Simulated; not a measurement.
# CH6ClNSi3: results and run times by method

CH6ClNSi3 (SMILES N#C[SiH](Cl)[SiH2][SiH3]) has 12 atoms, and is taken here as neutral and with spin multiplicity 1. A run at the CCSD(T)/def2-SVP level (130 basis functions) finished in 15 s, on 2 threads of an Intel Xeon Platinum 8375C (Ice Lake). Every run below took under a minute.

Neighbour distances include: Si–Cl 2.08 Å, Si–Si 2.36 Å, Si–C 1.86 Å, C–N 1.16 Å. Single points, run with an electronic-structure code. Each run used 2 threads of an Intel Xeon Platinum 8375C (Ice Lake).
- MP2 (def2-TZVPP, 314 functions; 22 frozen orbitals): 14 s; energy −1423.12922 hartree, correlation energy −0.88963 hartree
- CCSD(T) (def2-SVP, 130 functions; 22 frozen orbitals): 15 s; energy −1422.46027 hartree, correlation energy −0.79853 hartree

No ratio is drawn from the two times, since the runs differ in settings.

Another geometry was used too. Neighbour distances include: Si–Cl 2.03 Å, Si–Si 2.32 to 2.33 Å, Si–C 1.87 Å, C–N 1.15 Å. Single point, computed with an electronic-structure code. Settings: def2-SVP (130 functions); no search from other starts. r²SCAN-D4 took 2.3 s on 2 threads of an Intel Xeon Platinum 8375C (Ice Lake). Result: energy −1424.52026 hartree, HOMO–LUMO gap 5.64 eV.

The CCSD(T)/def2-SVP run was launched with `dft run input.yaml --threads 2 --pin off --max-ram 5220MiB --events-out events.jsonl --progress --plain --runs-dir runs`.

Times are wall-clock times, each measured once on a host shared with other jobs, which makes it rough. The program was a development build of December 2026, and later builds may differ in speed. Unless noted, its times include a search for a lower state from other starts. Results belong to these settings; their convergence is not shown here.
